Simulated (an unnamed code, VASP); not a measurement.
# Y2Cl3 at 2 levels of theory: results, times and hardware

The system is a crystal of composition Y2Cl3. A relaxation of cell and atoms at the r²SCAN+rVV10 level (10 atoms, 4×4×4 k mesh) finished in 47 s in the unnamed code, on 4 threads of an AMD EPYC 9R45 (Zen 5).

Starting cell: 10 atoms, space group C2/c, edges of 6.524, 6.524 and 6.170 Å, angles of 99.4°, 99.4° and 115.8°, 22.50 Å³ per atom. Relaxation of cell and atoms, computed with the unnamed code. Settings: plane waves to 500 eV with PAW; a 4×4×4 k mesh; no spin polarisation. r²SCAN+rVV10 took 47 s on 4 threads of an AMD EPYC 9R45 (Zen 5). Result: relaxed volume 23.56 Å³/atom, no gap.

The cell is the same as at the start above. Single point with forces, stress and fields on a grid, run with VASP 6.6.1. Settings: plane waves to 500 eV with PAW (Cl, Y_sv); a 4×4×4 k mesh; no spin polarisation; PBEsol. Result: no gap, pressure 0.0 GPa, largest force 0.024 eV/Å.

The r²SCAN+rVV10 run was launched with `dft run input.yaml --threads 4 --pin off --max-ram 4608MiB --backend cpu --events-out ev --progress --plain --runs-dir out`.

Times are wall-clock times, each measured once on a host shared with other jobs, which makes it rough. The times of the unnamed code are those of a development build of December 2026. The results hold for the settings shown, and need not be converged.
